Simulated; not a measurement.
# Si2H6O at 4 levels of theory: results, times and hardware

Si2H6O (SMILES [SiH2][OH+][SiH3]) has 9 atoms, and is taken here with a charge of +1 and with spin multiplicity 2. A run at the CCSD(T)/def2-SVP level (80 basis functions) finished in 17 s, on 1 thread of an Intel Xeon at 2.5 GHz (Skylake/Cascade Lake).

Neighbour distances: Si–O 1.82 Å, Si–H 1.48 to 1.49 Å, O–H 0.97 Å. Single points, run with an electronic-structure code. Settings: unrestricted. Each one ran with 1 thread of an Intel Xeon at 2.5 GHz (Skylake/Cascade Lake).
- PBE0 (def2-TZVPD, 180 functions; also forces): 19 s; energy −657.24986 hartree
- MP2 (def2-TZVPP, 199 functions; 11 frozen orbitals): 14 s; energy −656.50110 hartree, correlation energy −0.46120 hartree
- CCSD(T) (def2-SVP, 80 functions; 11 frozen orbitals): 17 s; energy −656.15596 hartree, correlation energy −0.42024 hartree

No ratio to PBE0/def2-TZVPD is drawn for MP2/def2-TZVPP or CCSD(T)/def2-SVP, since the runs differ in settings.

Another geometry was used too. Neighbour distances: Si–O 1.81 to 1.82 Å, Si–H 1.45 Å, O–H 0.96 Å. Single point, computed with an electronic-structure code. Settings: def2-SVP (80 functions); unrestricted; no search from other starts. r²SCAN-D4 took 6.7 s on 1 thread of an Intel Xeon at 2.5 GHz (Skylake/Cascade Lake). Result: energy −657.18513 hartree.

The CCSD(T)/def2-SVP run was launched with `dft run input.yaml --threads 1 --pin off --max-ram 2610MiB --events-out events.jsonl --progress --plain --runs-dir runs`.

Each time is the wall time of a single run on a host shared with other jobs, which makes it rough. The program was a development build of December 2026, and later builds may differ in speed. Unless noted, its times include a search for a lower state from other starts. The results hold for the settings shown, and need not be converged.
